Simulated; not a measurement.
LaZr5 at 3 levels of theory: results, times and hardware

The system is a crystal of composition LaZr5. A run at the r²SCAN level (6 atoms, 12×12×8 k mesh) finished in 3.8 min, on 1 thread of an Intel Xeon 6975P-C (Granite Rapids). Every run below took under five minutes.

Cell: 6 atoms, space group P-62m, edges of 5.716, 5.716 and 5.323 Å, angles of 90°, 90° and 120°, 25.11 Å³ per atom. Single points with forces, stress, bands on a path, DOS, Bader charges, populations and fields on a grid, run with an electronic-structure code. Settings: a 12×12×8 k mesh; no spin polarisation. Hardware for each run: 1 thread of an Intel Xeon 6975P-C (Granite Rapids).

Method  Basis        Gap (eV)  Pressure (GPa)  Largest force (eV/Å)  Wall time
PBE     PAW, 420 eV  none      0.0             0.003                 2.2 min
PBEsol  PAW, 420 eV  none      −3.4            0.040                 2.3 min
r²SCAN  PAW, 500 eV  none      0.3             0.005                 3.8 min

No ratio to PBE is drawn for r²SCAN, since the runs differ in settings.

The r²SCAN run was launched with:
    dft run input.yaml --threads 1 --pin off --max-ram 2560MiB --backend cpu --events-out ev --progress --plain --runs-dir out

Each time is the wall time of a single run on a host shared with other jobs, which makes it rough. The program was a development build of December 2026, and later builds may differ in speed. Results belong to these settings; their convergence is not shown here.
